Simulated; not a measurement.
# Timings for C2H2KLi: HF and r²SCAN

C2H2KLi has 6 atoms, and is taken here as neutral and with spin multiplicity 1. A run at the r²SCAN-D4/def2-SVP level (71 basis functions) took 2.6 s, on 1 thread of an Arm Neoverse V1. Every run below took under ten seconds.

Neighbour distances include: K–C 2.64 Å, K–Li 2.86 Å, C–C 1.21 Å, Li–C 2.08 Å. Single points, run with an electronic-structure code. Each one ran with 1 thread of an Arm Neoverse V1.

| Method | Basis | Energy (hartree) | Wall time | Notes |
| --- | --- | --- | --- | --- |
| r²SCAN-D4 | def2-SVP (71 functions) | −684.56029 | 2.6 s | no search from other starts |
| HF | STO-3G (30 functions) | −676.30860 | 0.18 s |  |

No ratio is drawn from the two times, since the runs differ in settings.

The r²SCAN-D4/def2-SVP run was launched with `dft run input.yaml --threads 1 --pin off --max-ram 2610MiB --events-out events.jsonl --progress --plain --runs-dir runs`.

Each time is the wall time of a single run on a shared host, where other jobs can slow it. The program was a development build of December 2026, and later builds may differ in speed. Unless noted, its times include a search for a lower state from other starts. The results hold for the settings shown, and need not be converged.
